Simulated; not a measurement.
# The cost of calculations on SrSi11N16

The system is a supercell of composition SrSi11N16 with a charge of −2 per cell. A run at the HSE06 level (28 atoms, 1×1×1 shifted k mesh) finished in 6.5 s, on one NVIDIA H100 GPU and 4 threads of an AMD EPYC 7R13 (Zen 3). Every run below took under ten seconds.

Cell: 28 atoms, edges of 7.625, 7.625 and 5.821 Å, angles of 90°, 90° and 120°, 10.47 Å³ per atom. Single points with forces, populations and analysis of states, run with an electronic-structure code. Settings: a 1×1×1 shifted k mesh; no spin polarisation; symmetry off.

| Method | Basis | Gap (eV) | Largest force (eV/Å) | Wall time | Hardware |
| --- | --- | --- | --- | --- | --- |
| r²SCAN | PAW, 500 eV | 4.64 | 0.432 | 7.6 s | 4 threads, AMD EPYC 7R13 (Zen 3) |
| HSE06 | PAW, 420 eV | 5.53 | 0.359 | 6.5 s | 1 × NVIDIA H100 + 4 threads, AMD EPYC 7R13 (Zen 3) |

No cost ratio is given, since the runs differ in hardware and settings.

The HSE06 run was launched with `dft run in.yaml --threads 4 --pin off --max-ram 42750MiB --runs-dir r --events-out ev --progress --plain --backend cuda --devices 0, --max-vram 37GiB`.

Each time is the wall time of a single run on a shared host, where other jobs can slow it. Other jobs may have used the GPU too. The program was a development build of December 2026, and later builds may differ in speed. Gaps lie between the cell's highest filled and lowest empty level on the k mesh. The 1×1×1 mesh is coarse, and a denser one would cost more. The results hold for the settings shown, and need not be converged.
